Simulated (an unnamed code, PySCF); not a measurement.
# How long does PBE0 take for C4H9FGe?

C4H9FGe (SMILES C[CH]1[GeH2][CH2]C1F) has 15 atoms, and is taken here as neutral and with spin multiplicity 1. A TDDFT calculation at the PBE0/def2-SVPD level (213 basis functions) finished in 68 s in PySCF, on 1 thread of an Arm Neoverse N1.

Neighbour distances include: Ge–C 1.99 to 2.00 Å, C–F 1.38 Å, C–C 1.52 to 1.54 Å, Ge–H 1.51 Å. Single points, computed with the unnamed code. Each one ran with 4 threads of an Arm Neoverse N1.
- r²SCAN-D4 (def2-SVP, 147 functions; no search from other starts): energy −2334.05450 hartree
- HF (STO-3G, 52 functions): energy −2304.67116 hartree

Another geometry was used too. Neighbour distances include: Ge–C 1.99 to 2.01 Å, C–F 1.39 Å, C–C 1.51 to 1.53 Å, Ge–H 1.50 to 1.51 Å. TDDFT calculation with polarisability and fields on a grid, computed with PySCF 2.14.0 (with in-house routines). Settings: def2-SVPD (213 functions); density fitting. PBE0 (6 singlets and 2 triplets) took 68 s on 1 thread of an Arm Neoverse N1. Result: lowest singlet excitation 6.74 eV, HOMO–LUMO gap 7.82 eV.

The r²SCAN-D4/def2-SVP run was launched with `dft run input.yaml --threads 4 --pin off --max-ram 7830MiB --events-out events.jsonl --progress --plain --runs-dir runs`.

Times are wall-clock times, each measured once on a shared host, where other jobs can slow it. Results belong to these settings; their convergence is not shown here.
